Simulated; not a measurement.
# What HF and r²SCAN cost for C4H5FN2S

C4H5FN2S (SMILES CNc1cnsc1F) has 13 atoms, and is taken here as neutral and with spin multiplicity 1. A run at the r²SCAN-D4/def2-SVP level (141 basis functions) took 1.3 s, on 4 threads of an Intel Xeon Platinum 8375C (Ice Lake). Every run below took under ten seconds.

Neighbour distances include: N–S 1.63 Å, C–S 1.73 Å, C–F 1.34 Å, C–N 1.30 to 1.45 Å. Single points, computed with an electronic-structure code. Each one ran with 4 threads of an Intel Xeon Platinum 8375C (Ice Lake).
- r²SCAN-D4 (def2-SVP, 141 functions; no search from other starts): 1.3 s; energy −762.31519 hartree
- HF (STO-3G, 49 functions): 0.22 s; energy −751.17865 hartree

No ratio is drawn from the two times, since the runs differ in settings.

The r²SCAN-D4/def2-SVP run was launched with `dft run input.yaml --threads 4 --pin off --max-ram 7830MiB --events-out events.jsonl --progress --plain --runs-dir runs`.

Each time is the wall time of a single run on a shared host, where other jobs can slow it. The times of the program are those of a development build of December 2026. Unless noted, its times include a search for a lower state from other starts. Results belong to these settings; their convergence is not shown here.
